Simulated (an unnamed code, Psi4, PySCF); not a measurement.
# GeHSCl at 14 levels of theory: results, times and hardware

GeHSCl (SMILES [SH][Ge][Cl]) has 4 atoms, and is taken here as neutral and with spin multiplicity 1. A run at the CCSD(T)/def2-TZVPP level (146 basis functions) needed 10 s in the unnamed code, on 4 threads of an Arm Neoverse V2.

Neighbour distances: Ge–Cl 2.20 Å, Ge–S 2.24 Å, S–H 1.34 Å. Single points, computed with the unnamed code. Each run used 4 threads of an Arm Neoverse V2.

| Method | Basis | Energy (hartree) | Correlation energy (hartree) | HOMO–LUMO gap (eV) | Dipole (D) | Wall time | Notes |
| --- | --- | --- | --- | --- | --- | --- | --- |
| LDA | def2-TZVPP (146 functions) | −2930.08236 | – | 3.04 | – | 0.45 s |  |
| BLYP-D4 | def2-TZVPP (146 functions) | −2936.16777 | – | 3.07 | – | 0.75 s |  |
| B97M-V | def2-TZVPP (146 functions) | −2935.48414 | – | 3.49 | – | 2.9 s |  |
| r²SCAN-D4 | def2-TZVPP (146 functions) | −2936.02963 | – | 3.40 | 0.84 | 1.9 s | also forces |
| HSE06-D4 | def2-TZVPP (146 functions) | −2935.53341 | – | 4.12 | – | 1.2 s |  |
| PBE0-D4 | def2-TZVPP (146 functions) | −2935.54771 | – | 4.88 | – | 1.1 s |  |
| ωB97X-V | def2-TZVPP (146 functions) | −2935.76956 | – | 9.06 | – | 2.5 s |  |
| PBE-QIDH | def2-TZVPP (146 functions) | −2935.03979 | – | – | – | 1.8 s | 19 frozen orbitals |
| MP2 | def2-QZVPP (259 functions) | −2934.03588 | −0.89294 | – | – | 4.3 s | 19 frozen orbitals |
| RPA@PBE | def2-TZVPP (146 functions) | −2933.98286 | −0.95957 | – | – | 1.4 s | 19 frozen orbitals |
| CCSD(T) | def2-TZVPP (146 functions) | −2933.73024 | −0.65321 | – | – | 10 s | 19 frozen orbitals |

With matching settings and hardware, PBE-QIDH/def2-TZVPP took about 0.62 times as long as B97M-V/def2-TZVPP, RPA@PBE/def2-TZVPP about 0.48 times and CCSD(T)/def2-TZVPP about 3.4 times. A ratio under one can come from fewer iterations or a quieter host. No ratio to B97M-V/def2-TZVPP is drawn for MP2/def2-QZVPP, since the runs differ in settings.

Neighbour distances: Ge–Cl 2.20 Å, Ge–S 2.24 Å, S–H 1.34 Å. Single points, run with PySCF 2.14.0. Settings: def2-TZVPP (146 functions). Hardware for each run: 1 thread of an AMD EPYC 9R45 (Zen 5).

| Method | Energy (hartree) | Correlation energy (hartree) | HOMO–LUMO gap (eV) | Dipole (D) | Notes |
| --- | --- | --- | --- | --- | --- |
| PBE-D4 | −2935.43255 | – | 3.10 | 0.86 |  |
| r²SCAN-D4 | −2936.02962 | – | 3.40 | 0.84 |  |
| ωB97M-V | −2935.93817 | – | 8.85 | 1.05 |  |
| B2PLYP | −2935.47181 | – | – | – | 19 frozen orbitals |
| CCSD(T) | −2933.73025 | −0.65320 | – | – | 19 frozen orbitals |

No ratio to PBE-D4 is drawn for the higher levels, since the runs differ in settings.

Neighbour distances: Ge–Cl 2.20 Å, Ge–S 2.24 Å, S–H 1.34 Å. Single points, run with Psi4 1.11. Settings: density fitting. Each run used 2 threads of an AMD EPYC 7R43 (Zen 3).

| Method | Basis | Energy (hartree) | Correlation energy (hartree) | HOMO–LUMO gap (eV) | Dipole (D) | Notes |
| --- | --- | --- | --- | --- | --- | --- |
| PBE-D4 | def2-TZVPP (146 functions) | −2935.43261 | – | 3.10 | 0.86 |  |
| ωB97M-V | def2-TZVPP (146 functions) | −2935.93805 | – | 8.87 | 1.06 |  |
| MP2 | def2-QZVPP (259 functions) | −2934.03550 | −0.89268 | – | – | 19 frozen orbitals; density fitting for correlation |
| CCSD(T) | def2-TZVPP (146 functions) | −2933.73102 | −0.65408 | – | – | 19 frozen orbitals; density fitting for correlation |

No ratio to PBE-D4/def2-TZVPP is drawn for ωB97M-V/def2-TZVPP, MP2/def2-QZVPP or CCSD(T)/def2-TZVPP, since the runs differ in settings.

The CCSD(T)/def2-TZVPP (unnamed code) run was launched with `dft run in.yaml --threads 4 --pin off --events-out ev --progress --plain --max-ram 10444MiB`.

Times are wall-clock times, each measured once on a host shared with other jobs, which makes it rough. The unnamed code was a development build of December 2026, and later builds may differ in speed. Unless noted, its times include a search for a lower state from other starts. Results belong to these settings; their convergence is not shown here.
